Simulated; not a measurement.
# How long does r²SCAN take for Cu2ZnBr3?

The system is a crystal of composition Cu2ZnBr3. A run at the r²SCAN level (6 atoms, 6×6×8 k mesh) finished in 48 s, on 1 thread of an Arm Neoverse V2.

Cell: 6 atoms, space group P-62m, edges of 6.990, 6.990 and 4.058 Å, angles of 90°, 90° and 120°, 28.62 Å³ per atom. Single points with forces and stress, computed with an electronic-structure code. Settings: a 6×6×8 k mesh; no spin polarisation. Hardware for each run: 1 thread of an Arm Neoverse V2.
- PBE (plane waves to 420 eV with PAW; started from an earlier run; also bands on a path, DOS, Bader charges, populations and fields on a grid): 2.8 min; no gap, pressure 0.0 GPa, largest force 0.000 eV/Å
- r²SCAN (plane waves to 500 eV with PAW): 48 s; no gap, pressure −1.3 GPa, largest force 0.040 eV/Å

No cost ratio is given, since the runs differ in settings.

The r²SCAN run was launched with `dft run input.yaml --threads 1 --pin off --max-ram 2560MiB --backend cpu --events-out ev --progress --plain --runs-dir out`.

Times are wall-clock times, each measured once on a host shared with other jobs, which makes it rough. The times of the program are those of a development build of December 2026. Results belong to these settings; their convergence is not shown here.
